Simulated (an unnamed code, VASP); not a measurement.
# GeSb2Te4 at 2 levels of theory: results, times and hardware

The system is a periodic cell of composition GeSb2Te4. A relaxation of cell and atoms at the r²SCAN+rVV10 level (7 atoms, 4×4×4 k mesh) finished in 4.9 min in the unnamed code, on 4 threads of an Intel Xeon Platinum 8488C (Sapphire Rapids).

Starting cell: 7 atoms, space group P1, edges of 6.024, 7.290 and 6.059 Å, angles of 113.6°, 88.3° and 113.7°, 31.53 Å³ per atom. Relaxation of cell and atoms, run with the unnamed code. Settings: plane waves to 500 eV with PAW; a 4×4×4 k mesh; no spin polarisation. r²SCAN+rVV10 took 4.9 min on 4 threads of an Intel Xeon Platinum 8488C (Sapphire Rapids). Result: relaxed volume 32.74 Å³/atom, gap 0.41 eV.

The cell is the same as at the start above. Single point with forces and stress, computed with VASP 6.6.1. Settings: plane waves to 500 eV with PAW (Ge_d, Sb, Te); a 4×4×4 k mesh; no spin polarisation; PBEsol. Result: gap 0.26 eV, pressure 0.1 GPa, largest force 0.037 eV/Å.

A busy host probably lengthened the run of PBEsol.

The r²SCAN+rVV10 run was launched with `dft run input.yaml --threads 4 --pin off --max-ram 4608MiB --backend cpu --events-out ev --progress --plain --runs-dir out`.

Each time is the wall time of a single run on a shared host, where other jobs can slow it. The times of the unnamed code are those of a development build of December 2026. Gaps are read on the k mesh, which can miss the band edges. Results belong to these settings; their convergence is not shown here.
